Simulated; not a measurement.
# Timings for Si2HF2: r²SCAN, MP2 and more

Si2HF2 (SMILES F[Si](F)=[SiH]) has 5 atoms, and is taken here as neutral and with spin multiplicity 2. A run at the MP2/def2-TZVPP level (160 basis functions) finished in 10 s, on 1 thread of an Intel Xeon Platinum 8259CL (Cascade Lake). Every run below took under a minute.

Neighbour distances: Si–Si 2.26 Å, Si–F 1.61 Å, Si–H 1.54 Å. Single points, computed with an electronic-structure code. Settings: unrestricted. Each run used 1 thread of an Intel Xeon Platinum 8259CL (Cascade Lake).

| Method | Basis | Energy (hartree) | Correlation energy (hartree) | Dipole (D) | Wall time | Notes |
| --- | --- | --- | --- | --- | --- | --- |
| PBE0 | def2-TZVPD (175 functions) | −778.99249 | – | 0.56 | 14 s | also forces |
| MP2 | def2-TZVPP (160 functions) | −778.18180 | −0.70146 | – | 10 s | 12 frozen orbitals |
| CCSD(T) | def2-SVP (69 functions) | −777.57699 | −0.57419 | – | 9.6 s | 12 frozen orbitals |

No ratio to PBE0/def2-TZVPD is drawn for MP2/def2-TZVPP or CCSD(T)/def2-SVP, since the runs differ in settings.

Another geometry was used too. Neighbour distances: Si–Si 2.21 Å, Si–F 1.62 to 1.63 Å, Si–H 1.51 Å. Single point, computed with an electronic-structure code. Settings: def2-SVP (69 functions); unrestricted; no search from other starts. r²SCAN-D4 took 2.9 s on 1 thread of an Intel Xeon Platinum 8259CL (Cascade Lake). Result: energy −778.81085 hartree.

The MP2/def2-TZVPP run was launched with `dft run input.yaml --threads 1 --pin off --max-ram 2610MiB --events-out events.jsonl --progress --plain --runs-dir runs`.

Each time is the wall time of a single run on a host shared with other jobs, which makes it rough. The times of the program are those of a development build of December 2026. Unless noted, its times include a search for a lower state from other starts. The results hold for the settings shown, and need not be converged.
